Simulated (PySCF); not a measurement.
# Timings for C5H8Si: PBE, B3LYP and more

C5H8Si (SMILES C#CCC1C[SiH2]1) has 14 atoms, and is taken here as neutral and with spin multiplicity 1. An NMR calculation at the B3LYP/pcSseg-1 level (149 basis functions) finished in 14 s in PySCF, on 1 thread of an Arm Neoverse V1.

Neighbour distances: Si–C 1.87 Å, C–C 1.21 to 1.54 Å, Si–H 1.48 Å, C–H 1.07 to 1.11 Å. NMR calculations, computed with PySCF 2.14.0 (with in-house routines). Settings: pcSseg-1 (149 functions); density fitting. Each one ran with 1 thread of an Arm Neoverse V1.

| Method | Mean C shielding (ppm) | Mean H shielding (ppm) | HOMO–LUMO gap (eV) | Wall time |
| --- | --- | --- | --- | --- |
| BLYP | 136.9 | 29.68 | 5.30 | 21 s |
| PBE | 141.1 | 29.46 | 5.33 | 21 s |
| B3LYP | 140.9 | 29.72 | 6.85 | 14 s |
| PBE0 | 145.7 | 29.57 | 7.27 | 19 s |
| ωB97X-D | 146.1 | 29.72 | 10.83 | 29 s |

With matching settings and hardware, PBE0 took about 0.88 times as long as PBE. A ratio under one can come from fewer iterations or a quieter host.

Times are wall-clock times, each measured once on a shared host, where other jobs can slow it. Results belong to these settings; their convergence is not shown here.
